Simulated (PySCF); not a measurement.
# Timings for C2H3BF3: ωB97X and PBE0

C2H3BF3 (SMILES C=C[B-](F)(F)F) has 9 atoms, and is taken here with a charge of −1 and with spin multiplicity 1. An NMR calculation at the PBE0/pcSseg-1 level (117 basis functions) finished in 4.4 s in PySCF, on 1 thread of an Intel Xeon 6975P-C (Granite Rapids). Every run below took under ten seconds.

Neighbour distances: B–F 1.42 Å, C–C 1.34 Å, B–C 1.62 Å, C–H 1.10 Å. NMR calculation, run with PySCF 2.14.0 (with in-house routines). Settings: pcSseg-1 (117 functions); density fitting. PBE0 took 4.4 s on 1 thread of an Intel Xeon 6975P-C (Granite Rapids). Result: mean C shielding 42.2 ppm, mean H shielding 25.93 ppm, HOMO–LUMO gap 7.87 eV.

The geometry is the same as above. Single point, computed with PySCF 2.14.0 (with in-house routines). Settings: ma-def2-TZVP (228 functions); density fitting; continuum solvent, N,N-dimethylformamide. ωB97X-D3(BJ) took 6.2 s on 1 thread of an Intel Xeon 6975P-C (Granite Rapids). Result: energy −402.95728 hartree, HOMO–LUMO gap 10.64 eV.

Each time is the wall time of a single run on a shared host, where other jobs can slow it. The results hold for the settings shown, and need not be converged.
